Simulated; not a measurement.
# LiAlH2O at 6 levels of theory: results, times and hardware

LiAlH2O has 5 atoms, and is taken here as neutral and with spin multiplicity 1. A run at the CCSD(T)/def2-TZVPP level (120 basis functions) took 4.8 s, on 2 threads of an Arm Neoverse V2. Every run below took under ten seconds.

Neighbour distances: Al–O 2.18 Å, O–H 0.96 to 0.97 Å. No bond of normal length joins Li and AlH2O, which come within 3.01 Å. Single points, run with an electronic-structure code. Settings: def2-TZVPP (120 functions). Each run used 2 threads of an Arm Neoverse V2.

| Method | Energy (hartree) | Correlation energy (hartree) | HOMO–LUMO gap (eV) | Wall time | Notes |
| --- | --- | --- | --- | --- | --- |
| PBE-D4 | −326.12639 | – | – | 0.95 s |  |
| r²SCAN-D4 | −326.27969 | – | – | 1.7 s |  |
| B3LYP-D4 | −326.39926 | – | – | 0.90 s |  |
| PBE0-D4 | −326.14696 | – | 2.06 | 0.95 s |  |
| ωB97M-V | −326.30437 | – | – | 4.0 s |  |
| CCSD(T) | −325.77647 | −0.40370 | – | 4.8 s | 6 frozen orbitals |

At the same numerical settings on the same kind of machine, ωB97M-V took about 2.3 times as long as r²SCAN-D4, and CCSD(T) about 2.8 times. No ratio to r²SCAN-D4 is drawn for B3LYP-D4 or PBE0-D4, because of a very short run.

The CCSD(T) run was launched with `dft run in.yaml --threads 2 --pin off --events-out ev --progress --plain --max-ram 4352MiB`.

Each time is the wall time of a single run on a host shared with other jobs, which makes it rough. The program was a development build of December 2026, and later builds may differ in speed. Unless noted, its times include a search for a lower state from other starts. Results belong to these settings; their convergence is not shown here.
